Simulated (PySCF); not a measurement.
# C6H21N3OSiSn: results and run times by method

C6H21N3OSiSn has 33 atoms, and is taken here as neutral and with spin multiplicity 1. A run at the CCSD(T)/def2-SVP level (289 basis functions) took 55 min in PySCF, on 8 threads of an Intel Xeon 6975P-C (Granite Rapids).

Neighbour distances include: Sn–O 1.99 Å, Sn–N 2.01 to 2.02 Å, Si–O 1.65 Å, C–N 1.44 Å. Single points, computed with PySCF 2.14.0. Settings: density fitting; core potential. Hardware for each run: 8 threads of an Intel Xeon 6975P-C (Granite Rapids).

| Method | Basis | Energy (hartree) | Correlation energy (hartree) | HOMO–LUMO gap (eV) | Dipole (D) | Wall time | Notes |
| --- | --- | --- | --- | --- | --- | --- | --- |
| PBE-D4 | def2-TZVPP (696 functions) | −984.03127 | – | 3.15 | 1.98 | 79 s |  |
| SVWN5 | def2-TZVPP (696 functions) | −979.15090 | – | 2.96 | 2.00 | 53 s |  |
| r²SCAN-D4 | def2-TZVPP (696 functions) | −984.56336 | – | 3.62 | 2.00 | 2.2 min |  |
| B3LYP-D4 | def2-TZVPP (696 functions) | −984.94325 | – | 4.98 | 1.95 | 69 s |  |
| PBE0-D4 | def2-TZVPP (696 functions) | −984.11907 | – | 5.46 | 1.96 | 72 s |  |
| ωB97M-V | def2-TZVPP (696 functions) | −984.48246 | – | 9.66 | 1.95 | 4.7 min |  |
| PBE-QIDH | def2-TZVPP (696 functions) | −983.75489 | – | – | – | 80 s | 19 frozen orbitals |
| MP2 | def2-TZVPP (696 functions) | −982.54141 | −2.39178 | – | – | 44 s | 19 frozen orbitals |
| CCSD(T) | def2-SVP (289 functions) | −981.46130 | −1.97324 | – | – | 55 min | 19 frozen orbitals |

On like hardware and at like settings, r²SCAN-D4/def2-TZVPP took about 1.6 times as long as PBE-D4/def2-TZVPP, and PBE0-D4/def2-TZVPP about as long. No ratio to PBE-D4/def2-TZVPP is drawn for some of the others, because of different settings or possibly different loads on the hosts.

The CCSD(T)/def2-SVP run was launched with `python input.py`.

Each time is the wall time of a single run on a host shared with other jobs, which makes it rough. The results hold for the settings shown, and need not be converged.
